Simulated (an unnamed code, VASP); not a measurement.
# InB3As4: results and run times by method

The system is a crystal of composition InB3As4. A run at the HSE06 level (8 atoms, 4×4×4 k mesh) needed 5.1 min in the unnamed code, on 4 threads of an AMD EPYC 7R43 (Zen 3).

Cell: 8 atoms, space group Amm2, edges of 3.575, 6.414 and 6.414 Å, angles of 70.3°, 90° and 90°, 17.31 Å³ per atom. Single points with forces, stress and bands on a path, computed with the unnamed code. Settings: no spin polarisation. Hardware for each run: 4 threads of an AMD EPYC 7R43 (Zen 3).

| Method | Basis | k mesh | Gap (eV) | Pressure (GPa) | Largest force (eV/Å) | Wall time | Notes |
| --- | --- | --- | --- | --- | --- | --- | --- |
| PBE | PAW, 420 eV | 8×4×4 | none | 2.0 | 0.296 | 19 s |  |
| r²SCAN | PAW, 500 eV | 8×4×4 | none | 0.0 | 0.012 | 26 s | also fields on a grid |
| HSE06 | PAW, 420 eV | 4×4×4 | none | −0.8 | 0.078 | 5.1 min |  |

No ratio to PBE is drawn for r²SCAN or HSE06, since the runs differ in settings.

Starting cell: 8 atoms, space group Amm2, edges of 3.593, 6.458 and 6.458 Å, angles of 70.4°, 90° and 90°, 17.64 Å³ per atom. Relaxation of cell and atoms, run with VASP 6.6.1. Settings: plane waves to 600 eV with PAW (As, B, In_d); a 6×4×4 k mesh; no spin polarisation. r²SCAN result: relaxed volume 17.32 Å³/atom, no gap.

The HSE06 run was launched with `dft run input.yaml --threads 4 --pin off --max-ram 6451MiB --backend cpu --events-out ev --progress --plain --runs-dir out`.

Times are wall-clock times, each measured once on a shared host, where other jobs can slow it. The unnamed code was a development build of December 2026, and later builds may differ in speed. The results hold for the settings shown, and need not be converged.
